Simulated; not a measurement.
Timings for Ba2GeO4: PBE and r²SCAN

The system is a crystal of composition Ba2GeO4. A run at the r²SCAN level (7 atoms, 8×8×8 k mesh) finished in 33 s, on 1 thread of an Intel Xeon 6975P-C (Granite Rapids).

Cell: 7 atoms, space group Cmmm, edges of 7.918, 7.918 and 3.943 Å, angles of 90°, 90° and 150.7°, 17.27 Å³ per atom. Single points with forces and stress, run with an electronic-structure code. Settings: an 8×8×8 k mesh; no spin polarisation. Hardware for each run: 1 thread of an Intel Xeon 6975P-C (Granite Rapids).

Method  Basis        Gap (eV)  Pressure (GPa)  Largest force (eV/Å)  Wall time  Notes
PBE     PAW, 420 eV  1.93      0.0             0.002                 2.0 min    also bands on a path, DOS, Bader charges, populations and fields on a grid
r²SCAN  PAW, 500 eV  2.39      −3.2            0.461                 33 s

No cost ratio is given, since the runs differ in settings.

The r²SCAN run was launched with:
    dft run input.yaml --threads 1 --pin off --max-ram 2560MiB --backend cpu --events-out ev --progress --plain --runs-dir out

Each time is the wall time of a single run on a shared host, where other jobs can slow it. The program was a development build of December 2026, and later builds may differ in speed. Gaps are read on the k mesh, which can miss the band edges. The results hold for the settings shown, and need not be converged.
